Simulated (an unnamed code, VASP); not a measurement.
# Be2Sb3P: results and run times by method

The system is a crystal of composition Be2Sb3P. A relaxation of cell and atoms at the r²SCAN+rVV10 level (6 atoms, 6×6×4 k mesh) needed 2.7 min in the unnamed code, on 2 threads of an AMD EPYC 7R13 (Zen 3).

Starting cell: 6 atoms, space group Pmm2, edges of 3.537, 3.657 and 9.573 Å, angles of 90°, 20.64 Å³ per atom. Relaxation of cell and atoms, run with the unnamed code. Settings: plane waves to 500 eV with PAW; a 6×6×4 k mesh; no spin polarisation. r²SCAN+rVV10 took 2.7 min on 2 threads of an AMD EPYC 7R13 (Zen 3). Result: relaxed volume 21.01 Å³/atom, no gap.

Another cell: 12 atoms, space group Imm2, edges of 7.511, 4.111 and 10.060 Å, angles of 101.8°, 68.1° and 90°, 23.43 Å³ per atom. Single point with forces, stress and fields on a grid, run with VASP 6.6.1. Settings: plane waves to 600 eV with PAW (Be, P, Sb); a 4×6×2 k mesh; no spin polarisation; PBEsol, with 1 MPI rank on an Intel Xeon. Result: no gap, pressure 0.3 GPa, largest force 0.040 eV/Å.

The r²SCAN+rVV10 run was launched with `dft run input.yaml --threads 2 --pin off --max-ram 29491MiB --backend cpu --events-out ev --progress --plain --runs-dir out`.

Each time is the wall time of a single run on a host shared with other jobs, which makes it rough. The unnamed code was a development build of December 2026, and later builds may differ in speed. Results belong to these settings; their convergence is not shown here.
